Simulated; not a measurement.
# The cost of calculations on GeH2ClF3

GeH2ClF3 has 7 atoms, and is taken here as neutral and with spin multiplicity 1. A geometry optimisation at the B3LYP-D4/def2-SVP level (102 basis functions) finished in 32 s, on 2 threads of an Arm Neoverse V2. Every run below took under a minute.

Neighbour distances at the start: Ge–F 1.72 Å, Ge–H 1.51 Å, Cl–H 1.31 Å. No bond of normal length joins GeHF3 and HCl, which come within 1.93 Å. Geometry optimisation, computed with an electronic-structure code. Settings: def2-SVP (102 functions). B3LYP-D4 took 32 s on 2 threads of an Arm Neoverse V2. Result: energy −2837.45925 hartree, dipole 3.98 D.

Neighbour distances at the start: Ge–F 1.73 to 1.74 Å, Ge–H 1.55 Å, Cl–H 1.34 Å. No bond of normal length joins GeHF3 and HCl, which come within 1.87 Å. Geometry optimisation, computed with an electronic-structure code. Settings: def2-SVP (102 functions). PBE took 19 s on 2 threads of an Arm Neoverse V1. Result: energy −2836.60552 hartree, dipole 3.86 D.

The B3LYP-D4 run was launched with `dft run input.yaml --threads 2 --pin off --max-ram 3072MiB --backend cpu --events-out ev --progress --plain --runs-dir out`.

Each time is the wall time of a single run on a shared host, where other jobs can slow it. The times of the program are those of a development build of December 2026. Unless noted, its times include a search for a lower state from other starts. Results belong to these settings; their convergence is not shown here.
